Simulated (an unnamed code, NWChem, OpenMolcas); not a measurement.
# What PBE and CCSD(T) cost for Si2H5O

Si2H5O has 8 atoms, and is taken here as neutral and with spin multiplicity 2. A run at the CCSD(T)/def2-QZVPP level (347 basis functions) needed 9.0 s in the unnamed code, on one NVIDIA H100 GPU and 4 threads of an AMD EPYC 7R13 (Zen 3).

Neighbour distances: Si–O 1.64 Å, Si–H 1.48 to 1.49 Å. The geometry need not be a minimum. Single points, computed with the unnamed code. Settings: unrestricted.

| Method | Basis | Energy (hartree) | Correlation energy (hartree) | Wall time | Hardware | Notes |
| --- | --- | --- | --- | --- | --- | --- |
| LDA | def2-TZVPP (185 functions) | −654.37738 | – | 0.91 s | 4 threads, AMD EPYC 7R13 (Zen 3) |  |
| PBE-D4 | def2-TZVPP (185 functions) | −656.89777 | – | 1.6 s | 4 threads, AMD EPYC 7R13 (Zen 3) |  |
| B97M-V | def2-TZVPP (185 functions) | −657.11354 | – | 4.6 s | 4 threads, AMD EPYC 7R13 (Zen 3) |  |
| r²SCAN-D4 | def2-TZVPP (185 functions) | −657.19802 | – | 2.9 s | 4 threads, AMD EPYC 7R13 (Zen 3) |  |
| B3LYP-D4 | def2-TZVPP (185 functions) | −657.34681 | – | 1.9 s | 4 threads, AMD EPYC 7R13 (Zen 3) |  |
| PBE0-D4 | def2-TZVPP (185 functions) | −656.96013 | – | 1.9 s | 4 threads, AMD EPYC 7R13 (Zen 3) |  |
| ωB97M-V | def2-TZVPP (185 functions) | −657.20734 | – | 5.5 s | 4 threads, AMD EPYC 7R13 (Zen 3) |  |
| PBE-QIDH | def2-TZVPP (185 functions) | −656.77810 | – | 2.8 s | 4 threads, AMD EPYC 7R13 (Zen 3) | 11 frozen orbitals |
| RPA@PBE | def2-TZVPP (185 functions) | −656.53083 | −0.83725 | 2.5 s | 4 threads, AMD EPYC 7R13 (Zen 3) | 11 frozen orbitals |
| CCSD(T) | def2-TZVPP (185 functions) | −656.26276 | −0.52022 | 2.1 s | 1 × NVIDIA H100 + 4 threads, AMD EPYC 7R13 (Zen 3) | 11 frozen orbitals |
| CCSD(T) | def2-QZVPP (347 functions) | −656.31926 | −0.55369 | 9.0 s | 1 × NVIDIA H100 + 4 threads, AMD EPYC 7R13 (Zen 3) | 11 frozen orbitals |

No ratio to PBE-D4/def2-TZVPP is drawn for the higher levels, because of different hardware or settings or searches for a lower state.

Neighbour distances: Si–O 1.64 Å, Si–H 1.48 to 1.49 Å. Single points with forces, run with NWChem 7.3.0. Settings: 6-311+G** (112 functions); unrestricted.

| Method | Energy (hartree) | Correlation energy (hartree) | Dipole (D) | Hardware | Notes |
| --- | --- | --- | --- | --- | --- |
| PBE | −656.86811 | – | 0.50 | 1 thread, Intel Xeon 6975P-C (Granite Rapids) |  |
| HF | −655.71005 | – | 0.65 | 1 thread, Intel Xeon 6975P-C (Granite Rapids) |  |
| B3LYP | −657.31256 | – | 0.53 | 1 thread, Intel Xeon Platinum 8375C (Ice Lake) |  |
| MP2 | −656.09694 | −0.38689 | – | 1 thread, Intel Xeon 6975P-C (Granite Rapids) | 11 frozen orbitals |

No ratio to PBE is drawn for B3LYP or MP2, since the runs differ in hardware or settings.

The geometry is the same as just above. Single points, computed with OpenMolcas 26.06. Settings: 6-311+G** (112 functions); unrestricted. Each run used 1 thread of an Intel Xeon Platinum 8259CL (Cascade Lake).

| Method | Energy (hartree) | Dipole (D) | Notes |
| --- | --- | --- | --- |
| PBE | −656.86811 | 0.50 | also forces |
| r²SCAN | −657.16958 | 0.50 |  |
| HF | −655.71005 | 0.65 | also forces |
| B3LYP | −657.31256 | 0.53 | also forces |

With matching settings and hardware, B3LYP took about as long as PBE. No ratio to PBE is drawn for r²SCAN, since the runs differ in settings.

The CCSD(T)/def2-QZVPP run was launched with `dft run in.yaml --threads 4 --pin off --events-out ev --progress --plain --max-ram 46080MiB --backend cuda --devices 0, --max-vram 37GiB`.

Each time is the wall time of a single run on a host shared with other jobs, which makes it rough. Other jobs may have used the GPU too. The unnamed code was a development build of December 2026, and later builds may differ in speed. Unless noted, its times include a search for a lower state from other starts. The results hold for the settings shown, and need not be converged.
